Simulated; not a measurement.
# Timings for C5H6BCl2F: HF and r²SCAN

C5H6BCl2F has 15 atoms, and is taken here as neutral and with spin multiplicity 1. A run at the r²SCAN-D4/def2-SVP level (164 basis functions) finished in 1.5 s, on 4 threads of an Intel Xeon Platinum 8488C (Sapphire Rapids).

Neighbour distances include: B–Cl 1.71 to 1.72 Å, C–F 1.36 Å, C–C 1.53 to 1.83 Å, B–C 1.59 Å. Single points, run with an electronic-structure code. Each one ran with 4 threads of an Intel Xeon Platinum 8488C (Sapphire Rapids).
- r²SCAN-D4 (def2-SVP, 164 functions; no search from other starts): 1.5 s; energy −1238.49604 hartree
- HF (STO-3G, 59 functions): 0.26 s; energy −1222.12370 hartree

No cost ratio is given, since the runs differ in settings.

The r²SCAN-D4/def2-SVP run was launched with `dft run input.yaml --threads 4 --pin off --max-ram 7830MiB --events-out events.jsonl --progress --plain --runs-dir runs`.

Each time is the wall time of a single run on a host shared with other jobs, which makes it rough. The times of the program are those of a development build of December 2026. Unless noted, its times include a search for a lower state from other starts. The results hold for the settings shown, and need not be converged.
